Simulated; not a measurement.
How long does CCSD(T) take for C2Al?

C2Al has 3 atoms, and is taken here with a charge of +1 and with spin multiplicity 3, which need not be its ground state. A run at the CCSD(T)/def2-QZVPP level (184 basis functions) needed 42 s, on one NVIDIA H100 GPU and 2 threads of an AMD EPYC 7R13 (Zen 3). Every run below took under five minutes.

Neighbour distances: Al–C 1.88 Å, C–C 1.24 Å. Single points, run with an electronic-structure code.

Method           Basis                       Energy (hartree)  Correlation energy (hartree)  Wall time  Hardware                                            Notes
BLYP             cc-pVDZ (46 functions)      −318.11032        –                             8.0 s      1 thread, AMD EPYC                                  unrestricted
PBE              cc-pVDZ (46 functions)      −317.88589        –                             7.5 s      1 thread, AMD EPYC                                  unrestricted
r²SCAN           cc-pVDZ (46 functions)      −318.05145        –                             11 s       1 thread, AMD EPYC                                  unrestricted
HF               cc-pVDZ (46 functions)      −317.21842        –                             2.4 s      1 thread, AMD EPYC                                  unrestricted
B3LYP            cc-pVDZ (46 functions)      −318.13827        –                             3.5 s      1 thread, AMD EPYC                                  unrestricted
PBE0             cc-pVDZ (46 functions)      −317.90960        –                             4.2 s      1 thread, AMD EPYC                                  unrestricted
ωB97M-V          cc-pVDZ (46 functions)      −318.08111        –                             6.5 s      1 thread, AMD EPYC                                  unrestricted
B2PLYP           cc-pVDZ (46 functions)      −317.93063        –                             6.0 s      1 thread, AMD EPYC                                  7 frozen orbitals; unrestricted
MP2              STO-3G (19 functions)       −313.59916        −0.15754                      1.2 s      1 thread, AMD EPYC                                  7 frozen orbitals; restricted open-shell; also forces
RPA@PBE          cc-pVDZ (46 functions)      −317.58615        −0.40361                      11 s       1 thread, AMD EPYC                                  7 frozen orbitals; unrestricted
MRCISD+Q(10,10)  cc-pVDZ (46 functions)      −317.47534        –                             39 s       1 thread, AMD EPYC                                  frozen core; restricted open-shell
CCSD(T)          cc-pVDZ (46 functions)      −317.47263        −0.25421                      22 s       1 thread, AMD EPYC                                  7 frozen orbitals; unrestricted
CCSD(T)          def2-QZVPP (184 functions)  −317.57073        −0.31728                      42 s       1 × NVIDIA H100 + 2 threads, AMD EPYC 7R13 (Zen 3)  7 frozen orbitals; unrestricted
CCSDT(Q)         cc-pVDZ (46 functions)      −317.47730        −0.25888                      64 s       1 thread, AMD EPYC                                  7 frozen orbitals; unrestricted

No ratio to PBE/cc-pVDZ is drawn for the higher levels, because of different hardware or settings or searches for a lower state. ⟨S²⟩ of the unrestricted determinant reaches 2.56, against 2.00 for a pure spin state. CCSDT(Q)/cc-pVDZ lies 4.67 millihartree below CCSD(T)/cc-pVDZ. The T1 diagnostic reaches 0.085, so coupled cluster is less dependable here than usual.

The CCSD(T)/def2-QZVPP run was launched with:
    dft run in.yaml --threads 2 --pin off --events-out ev --progress --plain --max-ram 24576MiB --backend cuda --devices 0, --max-vram 18GiB

Times are wall-clock times, each measured once on a host shared with other jobs, which makes it rough. Other jobs may have used the GPU too. The program was a development build of December 2026, and later builds may differ in speed. Unless noted, its times include a search for a lower state from other starts. The results hold for the settings shown, and need not be converged.
